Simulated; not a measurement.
How long does CCSD(T) take for MgAlH2OF?

MgAlH2OF has 6 atoms, and is taken here as neutral and with spin multiplicity 1. A run at the CCSD(T)/def2-TZVPP level (164 basis functions) needed 47 s, on 2 threads of an Arm Neoverse V2.

Neighbour distances: Mg–Al 3.02 Å, Mg–F 1.78 Å, Al–O 2.17 Å, O–H 0.96 Å. Single points, computed with an electronic-structure code. Settings: def2-TZVPP (164 functions). Each one ran with 2 threads of an Arm Neoverse V2.

Method     Energy (hartree)  Correlation energy (hartree)  HOMO–LUMO gap (eV)  Wall time  Notes
PBE-D4     −618.47499        –                             –                   1.7 s
r²SCAN-D4  −618.76256        –                             –                   3.4 s
B3LYP-D4   −618.95759        –                             –                   2.0 s
PBE0-D4    −618.50919        –                             2.71                2.0 s
ωB97M-V    −618.82683        –                             –                   8.0 s
CCSD(T)    −617.92900        −0.81384                      –                   47 s       8 frozen orbitals

On like hardware and at like settings, r²SCAN-D4 took about 2.0 times as long as PBE-D4, ωB97M-V about 4.7 times and CCSD(T) about 28 times.

The CCSD(T) run was launched with:
    dft run in.yaml --threads 2 --pin off --events-out ev --progress --plain --max-ram 4352MiB

Times are wall-clock times, each measured once on a host shared with other jobs, which makes it rough. The program was a development build of December 2026, and later builds may differ in speed. Unless noted, its times include a search for a lower state from other starts. The results hold for the settings shown, and need not be converged.
